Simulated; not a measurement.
# What PBE and CCSD(T) cost for Si2H2Cl

Si2H2Cl has 5 atoms, and is taken here as neutral and with spin multiplicity 2. A run at the CCSD(T)/def2-TZVPP level (154 basis functions) finished in 64 s, on 2 threads of an Arm Neoverse V2.

Neighbour distances: Si–Si 2.13 Å, Cl–H 1.28 Å, Si–H 1.49 Å. No bond of normal length joins Si2H and HCl, which come within 2.88 Å. Single points, computed with an electronic-structure code. Settings: def2-TZVPP (154 functions); unrestricted. Each one ran with 2 threads of an Arm Neoverse V2.

| Method | Energy (hartree) | Correlation energy (hartree) | Wall time | Notes |
| --- | --- | --- | --- | --- |
| PBE-D4 | −1039.81578 | – | 5.5 s |  |
| r²SCAN-D4 | −1040.20555 | – | 13 s |  |
| B3LYP-D4 | −1040.35369 | – | 9.0 s |  |
| PBE0-D4 | −1039.89707 | – | 13 s |  |
| ωB97M-V | −1040.21729 | – | 40 s |  |
| CCSD(T) | −1038.90361 | −0.47763 | 64 s | 15 frozen orbitals |

No ratio to PBE-D4 is drawn for the higher levels, because of different settings or searches for a lower state. ⟨S²⟩ of the unrestricted determinant reaches 1.09, against 0.75 for a pure spin state. The T1 diagnostic reaches 0.054, so coupled cluster is less dependable here than usual.

The CCSD(T) run was launched with `dft run in.yaml --threads 2 --pin off --events-out ev --progress --plain --max-ram 4352MiB`.

Times are wall-clock times, each measured once on a host shared with other jobs, which makes it rough. The program was a development build of December 2026, and later builds may differ in speed. Unless noted, its times include a search for a lower state from other starts. The results hold for the settings shown, and need not be converged.
